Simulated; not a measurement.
# How long does CCSD(T) take for C2H8ClNSi?

C2H8ClNSi (SMILES CNC[SiH2]Cl) has 13 atoms, and is taken here as neutral and with spin multiplicity 1. A run at the CCSD(T)/def2-TZVPP level (289 basis functions) needed 4.5 min, on 4 threads of an Arm Neoverse V1. Every run below took under five minutes.

Neighbour distances include: Si–Cl 2.07 Å, Si–C 1.88 Å, C–N 1.45 Å, Si–H 1.48 Å. Single points, computed with an electronic-structure code. Each one ran with 4 threads of an Arm Neoverse V1.

| Method | Basis | Energy (hartree) | Correlation energy (hartree) | HOMO–LUMO gap (eV) | Dipole (D) | Wall time | Notes |
| --- | --- | --- | --- | --- | --- | --- | --- |
| PBE-D4 | def2-TZVPP (289 functions) | −885.06966 | – | 4.79 | 2.14 | 3.4 s | also forces |
| r²SCAN-D4 | def2-TZVPP (289 functions) | −885.44604 | – | 5.47 | 2.18 | 6.5 s | also forces |
| PBE0-D4 | def2-TZVPP (289 functions) | −885.15553 | – | 7.11 | – | 4.3 s |  |
| ωB97M-V | def2-TZVPP (289 functions) | −885.46660 | – | 11.22 | 2.14 | 16 s | also forces |
| ωB97X-V | def2-TZVPP (289 functions) | −885.43225 | – | 11.61 | – | 11 s |  |
| B2PLYP | def2-TZVPP (289 functions) | −885.20915 | – | – | – | 7.5 s | 13 frozen orbitals |
| MP2 | def2-QZVPP (551 functions) | −884.36207 | −0.94478 | – | – | 34 s | 13 frozen orbitals |
| CCSD(T) | def2-TZVPP (289 functions) | −884.36512 | −0.97632 | – | – | 4.5 min | 13 frozen orbitals |

At the same numerical settings on the same kind of machine, r²SCAN-D4/def2-TZVPP took about 1.9 times as long as PBE-D4/def2-TZVPP, and ωB97M-V/def2-TZVPP about 4.5 times. No ratio to PBE-D4/def2-TZVPP is drawn for the other higher levels, since the runs differ in settings.

The CCSD(T)/def2-TZVPP run was launched with `dft run in.yaml --threads 4 --pin off --events-out ev --progress --plain --max-ram 10444MiB`.

Times are wall-clock times, each measured once on a shared host, where other jobs can slow it. The times of the program are those of a development build of December 2026. Unless noted, its times include a search for a lower state from other starts. Results belong to these settings; their convergence is not shown here.
